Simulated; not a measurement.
# What PBEsol and r²SCAN cost for Pt2PdAs2

The system is a crystal of composition Pt2PdAs2. A relaxation of cell and atoms at the r²SCAN+rVV10 level (5 atoms, 6×6×4 k mesh) needed 62 s, on 2 threads of an Arm Neoverse V2. Every run below took under five minutes.

Starting cell: 5 atoms, space group P-3m1, edges of 4.187, 4.187 and 5.662 Å, angles of 90°, 90° and 120°, 17.20 Å³ per atom. Relaxation of cell and atoms, run with an electronic-structure code. Settings: plane waves to 500 eV with PAW; a 6×6×4 k mesh; no spin polarisation. r²SCAN+rVV10 took 62 s on 2 threads of an Arm Neoverse V2. Result: relaxed volume 17.36 Å³/atom, no gap.

Starting cell: 5 atoms, space group P-3m1, edges of 3.940, 3.940 and 6.530 Å, angles of 90°, 90° and 120°, 17.56 Å³ per atom. Relaxation of cell and atoms, computed with an electronic-structure code. Settings: plane waves to 420 eV with PAW; a 6×6×4 k mesh; no spin polarisation. PBEsol took 31 s on 2 threads of an Arm Neoverse V2. Result: relaxed volume 17.20 Å³/atom, no gap.

The r²SCAN+rVV10 run was launched with `dft run input.yaml --threads 2 --pin off --max-ram 2211MiB --backend cpu --events-out ev --progress --plain --runs-dir out`.

Each time is the wall time of a single run on a host shared with other jobs, which makes it rough. The program was a development build of December 2026, and later builds may differ in speed. The results hold for the settings shown, and need not be converged.
